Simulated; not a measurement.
# C3H2KNa at 2 levels of theory: results, times and hardware

C3H2KNa has 7 atoms, and is taken here as neutral and with spin multiplicity 1. A run at the r²SCAN-D4/def2-SVP level (91 basis functions) took 2.3 s, on 1 thread of an Intel Xeon 6975P-C (Granite Rapids). Every run below took under ten seconds.

Neighbour distances: K–C 2.76 to 3.35 Å, Na–C 2.15 Å, C–C 1.23 to 1.42 Å, C–H 1.09 Å. Single points, computed with an electronic-structure code. Each run used 1 thread of an Intel Xeon 6975P-C (Granite Rapids).

| Method | Basis | Energy (hartree) | Wall time | Notes |
| --- | --- | --- | --- | --- |
| r²SCAN-D4 | def2-SVP (91 functions) | −877.26936 | 2.3 s | no search from other starts |
| HF | STO-3G (39 functions) | −866.13531 | 0.20 s |  |

No cost ratio is given, since the runs differ in settings.

The r²SCAN-D4/def2-SVP run was launched with `dft run input.yaml --threads 1 --pin off --max-ram 2610MiB --events-out events.jsonl --progress --plain --runs-dir runs`.

Times are wall-clock times, each measured once on a host shared with other jobs, which makes it rough. The program was a development build of December 2026, and later builds may differ in speed. Unless noted, its times include a search for a lower state from other starts. Results belong to these settings; their convergence is not shown here.
